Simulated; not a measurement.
# GaSnH6O: results and run times by method

GaSnH6O (SMILES [OH2+][GaH][SnH3]) has 9 atoms, and is taken here with a charge of +1 and with spin multiplicity 1. A run at the CCSD(T)/def2-TZVP level (165 basis functions) finished in 56 s, on 2 threads of an Intel Xeon Platinum 8259CL (Cascade Lake). Every run below took under a minute.

Neighbour distances include: Ga–Sn 2.64 Å, Ga–O 2.05 Å, Sn–H 1.70 Å, Ga–H 1.56 Å. Single points, run with an electronic-structure code. Settings: core potential. Hardware for each run: 2 threads of an Intel Xeon Platinum 8259CL (Cascade Lake).

| Method | Basis | Energy (hartree) | Correlation energy (hartree) | HOMO–LUMO gap (eV) | Wall time | Notes |
| --- | --- | --- | --- | --- | --- | --- |
| PBE0 | def2-TZVPD (204 functions) | −2217.43904 | – | 5.92 | 8.7 s | also forces |
| CCSD(T) | def2-TZVP (165 functions) | −2215.59133 | −0.82377 | – | 56 s | 14 frozen orbitals |

No ratio is drawn from the two times, since the runs differ in settings.

Another geometry was used too. Neighbour distances include: Ga–Sn 2.63 Å, Ga–O 2.15 Å, Sn–H 1.67 to 1.68 Å, Ga–H 1.59 Å. Single point, run with an electronic-structure code. Settings: def2-SVP (102 functions); no search from other starts; core potential. r²SCAN-D4 took 1.9 s on 2 threads of an Intel Xeon Platinum 8259CL (Cascade Lake). Result: energy −2217.44779 hartree, HOMO–LUMO gap 4.69 eV.

The CCSD(T)/def2-TZVP run was launched with `dft run input.yaml --threads 2 --pin off --max-ram 4350MiB --events-out events.jsonl --progress --plain --runs-dir runs`.

Each time is the wall time of a single run on a shared host, where other jobs can slow it. The times of the program are those of a development build of December 2026. Unless noted, its times include a search for a lower state from other starts. Results belong to these settings; their convergence is not shown here.
